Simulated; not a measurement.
# Timings for N: PBE, r²SCAN and more

The system is a crystal of composition N. A relaxation of the atoms at the r²SCAN level (2 atoms, 1×1×1 k mesh) took 25 s, on 4 threads of an Arm Neoverse V1. Every run below took under a minute.

Starting cell: 2 atoms, space group Pmmm, edges of 9.000, 9.200 and 10.100 Å, angles of 90°, 418.14 Å³ per atom. Relaxations of the atoms, run with an electronic-structure code. Settings: a 1×1×1 k mesh; no spin polarisation.

| Method | Basis | Gap (eV) | Wall time | Hardware | Notes |
| --- | --- | --- | --- | --- | --- |
| LDA | PAW, 420 eV | 8.25 | 2.0 s | 4 threads, Arm Neoverse V1 | also fields on a grid |
| PBE | PAW, 420 eV | 8.24 | 1.6 s | 4 threads, Arm Neoverse V2 |  |
| r²SCAN | PAW, 500 eV | 9.12 | 25 s | 4 threads, Arm Neoverse V1 | also fields on a grid |

No ratio to PBE is drawn for r²SCAN, since the runs differ in hardware and settings.

The r²SCAN run was launched with `dft run input.yaml --threads 4 --pin off --max-ram 10240MiB --backend cpu --events-out ev --progress --plain --runs-dir out`.

Times are wall-clock times, each measured once on a host shared with other jobs, which makes it rough. The program was a development build of December 2026, and later builds may differ in speed. Gaps are read on the k mesh, which can miss the band edges. Results belong to these settings; their convergence is not shown here.
